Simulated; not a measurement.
# CH5SSi: results and run times by method

CH5SSi (SMILES [SiH3]C=[SH+]) has 8 atoms, and is taken here with a charge of +1 and with spin multiplicity 1. A run at the CCSD(T)/def2-TZVPP level (185 basis functions) needed 29 s, on 2 threads of an Arm Neoverse V1. Every run below took under a minute.

Neighbour distances include: C–S 1.62 Å, Si–C 1.91 Å, S–H 1.36 Å, Si–H 1.48 Å. Single points, computed with an electronic-structure code. Settings: def2-TZVPP (185 functions). Hardware for each run: 2 threads of an Arm Neoverse V1.

| Method | Energy (hartree) | Correlation energy (hartree) | HOMO–LUMO gap (eV) | Wall time | Notes |
| --- | --- | --- | --- | --- | --- |
| PBE-D4 | −728.13449 | – | – | 1.8 s |  |
| r²SCAN-D4 | −728.42981 | – | – | 4.0 s |  |
| B3LYP-D4 | −728.56302 | – | – | 2.3 s |  |
| PBE0-D4 | −728.19870 | – | 5.74 | 2.5 s |  |
| ωB97M-V | −728.43568 | – | – | 8.5 s |  |
| CCSD(T) | −727.50161 | −0.51693 | – | 29 s | 11 frozen orbitals |

At the same numerical settings on the same kind of machine, r²SCAN-D4 took about 2.2 times as long as PBE-D4, ωB97M-V about 4.7 times and CCSD(T) about 16 times.

The CCSD(T) run was launched with `dft run in.yaml --threads 2 --pin off --events-out ev --progress --plain --max-ram 4352MiB`.

Times are wall-clock times, each measured once on a shared host, where other jobs can slow it. The program was a development build of December 2026, and later builds may differ in speed. Unless noted, its times include a search for a lower state from other starts. The results hold for the settings shown, and need not be converged.
